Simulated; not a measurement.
# What r²SCAN and PBE0 cost for C6H5ClN2

C6H5ClN2 (SMILES C=Cc1cncc(Cl)n1) has 14 atoms, and is taken here as neutral and with spin multiplicity 3, which need not be its ground state. A run at the PBE0/def2-SVPD level (227 basis functions) needed 1.7 min, on 2 threads of an Intel Xeon at 2.5 GHz (Skylake/Cascade Lake). Every run below took under five minutes.

Neighbour distances: C–Cl 1.73 Å, C–N 1.31 to 1.34 Å, C–C 1.34 to 1.46 Å, C–H 1.09 to 1.10 Å. Single point, computed with an electronic-structure code. Settings: def2-SVPD (227 functions); unrestricted. PBE0 took 1.7 min on 2 threads of an Intel Xeon at 2.5 GHz (Skylake/Cascade Lake). Result: energy −800.29298 hartree.

Another geometry was used too. Neighbour distances: C–Cl 1.72 Å, C–N 1.31 to 1.34 Å, C–C 1.33 to 1.45 Å, C–H 1.08 Å. Single point, run with an electronic-structure code. Settings: def2-SVP (155 functions); unrestricted; no search from other starts. r²SCAN-D4 took 16 s on 2 threads of an Intel Xeon at 2.5 GHz (Skylake/Cascade Lake). Result: energy −800.59635 hartree.

The PBE0/def2-SVPD run was launched with `dft run input.yaml --threads 2 --pin off --max-ram 5220MiB --events-out events.jsonl --progress --plain --runs-dir runs`.

Each time is the wall time of a single run on a shared host, where other jobs can slow it. The times of the program are those of a development build of December 2026. Unless noted, its times include a search for a lower state from other starts. The results hold for the settings shown, and need not be converged.
